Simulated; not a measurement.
# How long does r²SCAN take for TiI4?

The system is a periodic cell of composition TiI4. A relaxation of cell and atoms at the r²SCAN+rVV10 level (10 atoms, 4×4×4 k mesh) needed 4.4 min, on 4 threads of an Arm Neoverse V1.

Starting cell: 10 atoms, edges of 7.042, 6.268 and 7.854 Å, angles of 90°, 90.2° and 90°, 34.67 Å³ per atom. Relaxation of cell and atoms, run with an electronic-structure code. Settings: plane waves to 500 eV with PAW; a 4×4×4 k mesh; no spin polarisation. r²SCAN+rVV10 took 4.4 min on 4 threads of an Arm Neoverse V1. Result: relaxed volume 35.73 Å³/atom, gap 0.31 eV.

Starting cell: 10 atoms, space group P2_1/c, edges of 6.565, 6.481 and 9.583 Å, angles of 90°, 98.7° and 90°, 40.30 Å³ per atom. Relaxation of cell and atoms, run with an electronic-structure code. Settings: plane waves to 420 eV with PAW; a 4×4×2 k mesh; no spin polarisation. PBEsol took 2.6 min on 4 threads of an Arm Neoverse V1. Result: relaxed volume 34.67 Å³/atom, gap 0.05 eV.

The r²SCAN+rVV10 run was launched with `dft run input.yaml --threads 4 --pin off --max-ram 4608MiB --backend cpu --events-out ev --progress --plain --runs-dir out`.

Each time is the wall time of a single run on a host shared with other jobs, which makes it rough. The times of the program are those of a development build of December 2026. Gaps are read on the k mesh, which can miss the band edges. The results hold for the settings shown, and need not be converged.
